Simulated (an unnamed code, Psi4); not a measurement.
The cost of calculations on CH5Sn

CH5Sn has 7 atoms, and is taken here as neutral and with spin multiplicity 2.

Neighbour distances: Sn–C 2.12 Å, Sn–H 1.71 Å, C–H 1.10 Å. Single points, computed with the unnamed code. Settings: def2-TZVP (111 functions); unrestricted; core potential. Hardware for each run: 1 thread of an Arm Neoverse N1.

Method  Energy (hartree)  Wall time
PBE     −255.25682        5.7 s
HF      −254.06759        2.3 s

No cost ratio is given, because of searches for a lower state.

Another geometry was used too. Neighbour distances: Sn–C 2.14 Å, Sn–H 1.71 Å, C–H 1.09 Å. Single point, computed with Psi4 1.11. Settings: def2-TZVP (111 functions); unrestricted; density fitting; core potential. PBE0-D4 result: energy −255.27274 hartree, dipole 0.75 D.

The PBE0-D4 run was launched with:
    psi4 -n 1 calc.inp calc.out

Each time is the wall time of a single run on a shared host, where other jobs can slow it. The unnamed code was a development build of December 2026, and later builds may differ in speed. Unless noted, its times include a search for a lower state from other starts. Results belong to these settings; their convergence is not shown here.
